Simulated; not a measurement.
# How long does HSE06 take for CsRb2PdF5?

The system is a crystal of composition CsRb2PdF5. A run at the HSE06 level (18 atoms, 2×2×2 k mesh) took 31 s, on one NVIDIA H100 GPU and 4 threads of an AMD EPYC 7R13 (Zen 3). Every run below took under a minute.

Cell: 18 atoms, space group P4/mbm, edges of 7.562, 7.562 and 6.387 Å, angles of 90°, 20.29 Å³ per atom. Single points with forces, stress and bands on a path, run with an electronic-structure code. Settings: no spin polarisation. Each run used one NVIDIA H100 GPU and 4 threads of an AMD EPYC 7R13 (Zen 3).
- PBE (plane waves to 420 eV with PAW; 4×4×4 mesh): 5.5 s; gap 2.32 eV, pressure 2.3 GPa, largest force 0.213 eV/Å
- r²SCAN (plane waves to 500 eV with PAW; 4×4×4 mesh; also fields on a grid): 5.0 s; gap 2.79 eV, pressure 0.0 GPa, largest force 0.003 eV/Å
- HSE06 (plane waves to 420 eV with PAW; 2×2×2 mesh): 31 s; gap 4.70 eV, pressure 0.7 GPa, largest force 0.190 eV/Å
- PBE0 (plane waves to 420 eV with PAW; 2×2×2 mesh): 32 s; gap 5.50 eV, pressure 0.7 GPa, largest force 0.183 eV/Å

No ratio to PBE is drawn for r²SCAN, HSE06 or PBE0, since the runs differ in settings.

Starting cell: 18 atoms, space group P4/mbm, edges of 7.748, 7.748 and 6.531 Å, angles of 90°, 21.78 Å³ per atom. Relaxation of cell and atoms, computed with an electronic-structure code. Settings: plane waves to 500 eV with PAW; a 4×4×4 k mesh; no spin polarisation. r²SCAN took 12 s on one NVIDIA H100 GPU and 4 threads of an AMD EPYC 7R13 (Zen 3). Result: relaxed volume 20.29 Å³/atom, gap 2.79 eV.

Each time is the wall time of a single run on a shared host, where other jobs can slow it. Other jobs may have used the GPU too. The times of the program are those of a development build of December 2026. Gaps are read on the k mesh, which can miss the band edges. The results hold for the settings shown, and need not be converged.
